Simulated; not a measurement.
# What PBEsol and HSE06 cost for Ti23CuO48

The system is a supercell of composition Ti23CuO48 with a charge of −3 per cell. A run at the HSE06 level (72 atoms, 1×1×1 shifted k mesh) finished in 28 s, on one NVIDIA GB300 GPU and 8 threads of an Arm Neoverse V2. Every run below took under a minute.

Cell: 72 atoms, edges of 9.183, 9.183 and 8.817 Å, angles of 90°, 10.33 Å³ per atom. Single point with forces, populations and analysis of states, computed with an electronic-structure code. Settings: plane waves to 420 eV with PAW; a 1×1×1 shifted k mesh; no spin polarisation; symmetry off. HSE06 took 28 s on one NVIDIA GB300 GPU and 8 threads of an Arm Neoverse V2. Result: gap 1.37 eV, largest force 1.041 eV/Å.

The forces show that the atoms are well away from equilibrium.

Starting cell: 72 atoms, edges of 9.183, 9.183 and 8.817 Å, angles of 90°, 10.33 Å³ per atom. Its atoms' positions may differ from those above. Relaxation of the atoms, run with an electronic-structure code. Further output: populations. Settings: plane waves to 420 eV with PAW; a 1×1×1 shifted k mesh; no spin polarisation; symmetry off. PBEsol took 11 s on one NVIDIA GB300 GPU and 8 threads of an Arm Neoverse V2. Result: gap 0.58 eV.

The HSE06 run was launched with `dft run in.yaml --threads 8 --pin off --max-ram 118750MiB --runs-dir r --events-out ev --progress --plain --backend cuda --devices 0,`.

Each time is the wall time of a single run on a host shared with other jobs, which makes it rough. Other jobs may have used the GPU too. The program was a development build of December 2026, and later builds may differ in speed. Gaps lie between the cell's highest filled and lowest empty level on the k mesh. The 1×1×1 mesh is coarse, and a denser one would cost more. Results belong to these settings; their convergence is not shown here.
